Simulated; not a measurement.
# What HF and r²SCAN cost for CH8AlFN2

CH8AlFN2 (SMILES C[NH+](N)[AlH2-][F]) has 13 atoms, and is taken here as neutral and with spin multiplicity 1. A run at the r²SCAN-D4/def2-SVP level (114 basis functions) finished in 2.9 s, on 2 threads of an Arm Neoverse V1. Every run below took under ten seconds.

Neighbour distances include: Al–F 1.66 Å, Al–N 2.06 Å, N–N 1.45 Å, C–N 1.46 Å. Single points, run with an electronic-structure code. Hardware for each run: 2 threads of an Arm Neoverse V1.
- r²SCAN-D4 (def2-SVP, 114 functions; no search from other starts): 2.9 s; energy −494.32157 hartree
- HF (STO-3G, 37 functions): 0.22 s; energy −486.61393 hartree

No ratio is drawn from the two times, since the runs differ in settings.

The r²SCAN-D4/def2-SVP run was launched with `dft run input.yaml --threads 2 --pin off --max-ram 4350MiB --events-out events.jsonl --progress --plain --runs-dir runs`.

Times are wall-clock times, each measured once on a host shared with other jobs, which makes it rough. The times of the program are those of a development build of December 2026. Unless noted, its times include a search for a lower state from other starts. The results hold for the settings shown, and need not be converged.
